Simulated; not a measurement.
# How long does r²SCAN take for InSi2F2?

InSi2F2 (SMILES F[Si][In][Si]F) has 5 atoms, and is taken here as neutral and with spin multiplicity 2. A run at the r²SCAN-D4/def2-SVP level (90 basis functions) needed 4.5 s, on 2 threads of an Intel Xeon Platinum 8259CL (Cascade Lake). Every run below took under a minute.

Neighbour distances: In–Si 2.70 to 2.79 Å, Si–F 1.77 to 1.79 Å. Single points, computed with an electronic-structure code. Settings: unrestricted. Hardware for each run: 2 threads of an Intel Xeon Platinum 8259CL (Cascade Lake).
- r²SCAN-D4 (def2-SVP, 90 functions; no search from other starts; core potential): 4.5 s; energy −968.38785 hartree
- HF (STO-3G, 55 functions): 9.9 s; energy −6450.00082 hartree

No cost ratio is given, since the runs differ in settings. ⟨S²⟩ of the unrestricted determinant reaches 1.30, against 0.75 for a pure spin state.

The r²SCAN-D4/def2-SVP run was launched with `dft run input.yaml --threads 2 --pin off --max-ram 4350MiB --events-out events.jsonl --progress --plain --runs-dir runs`.

Times are wall-clock times, each measured once on a shared host, where other jobs can slow it. The times of the program are those of a development build of December 2026. Unless noted, its times include a search for a lower state from other starts. Results belong to these settings; their convergence is not shown here.
